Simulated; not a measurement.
# Ru2Al: results and run times by method

Ru2Al has 3 atoms, and is taken here with a charge of +2 and with spin multiplicity 2. A run at the r²SCAN-D4/def2-SVP level (80 basis functions) took 11 s, on 4 threads of an Arm Neoverse N1. Every run below took under a minute.

Neighbour distances: Ru–Ru 2.11 Å, Ru–Al 2.30 to 2.42 Å. Single points with forces, run with an electronic-structure code. Each run used 4 threads of an Arm Neoverse N1.
- LDA (STO-3G, 63 functions; unrestricted): 24 s; energy −9027.19577 hartree
- r²SCAN-D4 (def2-SVP, 80 functions; restricted open-shell; no search from other starts; core potential): 11 s; energy −431.36721 hartree

No ratio is drawn from the two times, since the runs differ in settings. ⟨S²⟩ of the unrestricted determinant reaches 2.98, against 0.75 for a pure spin state.

The r²SCAN-D4/def2-SVP run was launched with `dft run in.yaml --threads 4 --pin off --events-out ev --progress --plain --max-ram 3916MiB`.

Times are wall-clock times, each measured once on a shared host, where other jobs can slow it. The times of the program are those of a development build of December 2026. Unless noted, its times include a search for a lower state from other starts. Results belong to these settings; their convergence is not shown here.
